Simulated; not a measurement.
# The cost of calculations on GeSiH6S2

GeSiH6S2 (SMILES [SiH3][GeH]([SH])[SH]) has 10 atoms, and is taken here as neutral and with spin multiplicity 1. A run at the CCSD(T)/def2-SVP level (116 basis functions) finished in 11 s, on 2 threads of an Intel Xeon at 2.7 GHz. Every run below took under a minute.

Neighbour distances include: Ge–S 2.23 to 2.24 Å, Ge–Si 2.38 Å, Ge–H 1.54 Å, S–H 1.35 Å. Single points, computed with an electronic-structure code. Each run used 2 threads of an Intel Xeon at 2.7 GHz.

| Method | Basis | Energy (hartree) | Correlation energy (hartree) | Wall time | Notes |
| --- | --- | --- | --- | --- | --- |
| MP2 | def2-TZVPP (258 functions) | −3163.68979 | −0.74119 | 8.4 s | 24 frozen orbitals |
| CCSD(T) | def2-SVP (116 functions) | −3162.97196 | −0.67070 | 11 s | 24 frozen orbitals |

No ratio is drawn from the two times, since the runs differ in settings.

Another geometry was used too. Neighbour distances include: Ge–S 2.25 to 2.26 Å, Ge–Si 2.39 Å, Ge–H 1.54 Å, S–H 1.32 to 1.33 Å. Single point, run with an electronic-structure code. Settings: def2-SVP (116 functions); no search from other starts. r²SCAN-D4 took 2.1 s on 2 threads of an Intel Xeon at 2.7 GHz. Result: energy −3165.85026 hartree, HOMO–LUMO gap 4.86 eV.

The CCSD(T)/def2-SVP run was launched with `dft run input.yaml --threads 2 --pin off --max-ram 5220MiB --events-out events.jsonl --progress --plain --runs-dir runs`.

Times are wall-clock times, each measured once on a shared host, where other jobs can slow it. The program was a development build of December 2026, and later builds may differ in speed. Unless noted, its times include a search for a lower state from other starts. The results hold for the settings shown, and need not be converged.
